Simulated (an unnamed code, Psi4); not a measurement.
What PBE and CCSD(T) cost for C2H3Cl3

C2H3Cl3 has 8 atoms, and is taken here with a charge of +1 and with spin multiplicity 2. A run at the CCSD(T)/def2-SVP level (97 basis functions) took 3.4 min in the unnamed code, on 1 thread of an Arm Neoverse V2.

Neighbour distances: C–Cl 1.78 Å, C–C 1.51 Å, C–H 1.09 Å. Single points, computed with the unnamed code. Settings: def2-SVP (97 functions); unrestricted. Hardware for each run: 1 thread of an Arm Neoverse V2.

Method    Energy (hartree)  Correlation energy (hartree)  Wall time  Notes
BLYP      −1457.68613       –                             20 s
PBE       −1457.07324       –                             20 s
r²SCAN    −1457.59662       –                             44 s
HF        −1455.06728       –                             34 s
B3LYP     −1457.76414       –                             34 s
HSE06     −1457.14935       –                             39 s
ωB97M-V   −1457.61087       –                             4.3 min
PBE-QIDH  −1456.81283       –                             2.4 min    17 frozen orbitals
MP2       −1455.73926       −0.67198                      50 s       17 frozen orbitals
RPA@PBE   −1456.15985       −1.15153                      32 s       17 frozen orbitals
CCSD(T)   −1455.82892       −0.76164                      3.4 min    17 frozen orbitals

No ratio to PBE is drawn for the higher levels, because of different settings or searches for a lower state. MP2 gives 88 % of the correlation energy of CCSD(T). The T1 diagnostic reaches 0.068, so coupled cluster is less dependable here than usual.

The geometry is the same as above. Single points, run with Psi4 1.11. Settings: def2-SVP (97 functions); unrestricted. Each run used 1 thread of an Intel Xeon 6975P-C (Granite Rapids).

Method      Energy (hartree)  Correlation energy (hartree)  Notes
PBE         −1457.07324       –
r²SCAN      −1457.59645       –
HF          −1455.04960       –
HSE06       −1457.23823       –                             also forces
DSD-PBEP86  −1456.51335       –                             17 frozen orbitals; density fitting for correlation
MP2         −1455.75862       −0.70902                      17 frozen orbitals
MP3         −1455.80003       −0.75044                      17 frozen orbitals
CCSD        −1455.80296       −0.75337                      17 frozen orbitals

MP2 gives 94 % of the correlation energy of CCSD.

The CCSD(T) run was launched with:
    dft run run.yaml --threads 1 --pin off --max-ram 3480MiB --events-out events.jsonl --progress --plain --runs-dir runs

Times are wall-clock times, each measured once on a shared host, where other jobs can slow it. The unnamed code was a development build of December 2026, and later builds may differ in speed. Unless noted, its times include a search for a lower state from other starts. The results hold for the settings shown, and need not be converged.
